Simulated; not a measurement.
# NaC12: results and run times by method

The system is a periodic cell of composition NaC12. A run at the r²SCAN level (13 atoms, 10×10×6 k mesh) needed 3.0 min, on 1 thread of an Intel Xeon 6975P-C (Granite Rapids).

Cell: 13 atoms, edges of 4.292, 4.292 and 7.774 Å, angles of 90.1°, 90.1° and 120°, 9.54 Å³ per atom. Single points with forces, stress, bands on a path, DOS, populations and fields on a grid, computed with an electronic-structure code. Settings: a 10×10×6 k mesh; no spin polarisation. Each run used 1 thread of an Intel Xeon 6975P-C (Granite Rapids).

| Method | Basis | Gap (eV) | Pressure (GPa) | Largest force (eV/Å) | Wall time |
| --- | --- | --- | --- | --- | --- |
| PBE-D3(BJ) | PAW, 420 eV | none | 0.0 | 0.001 | 1.8 min |
| r²SCAN | PAW, 500 eV | none | −1.3 | 0.016 | 3.0 min |

No ratio is drawn from the two times, since the runs differ in settings.

The r²SCAN run was launched with `dft run input.yaml --threads 1 --pin off --max-ram 2560MiB --backend cpu --events-out ev --progress --plain --runs-dir out`.

Each time is the wall time of a single run on a host shared with other jobs, which makes it rough. The times of the program are those of a development build of December 2026. The results hold for the settings shown, and need not be converged.
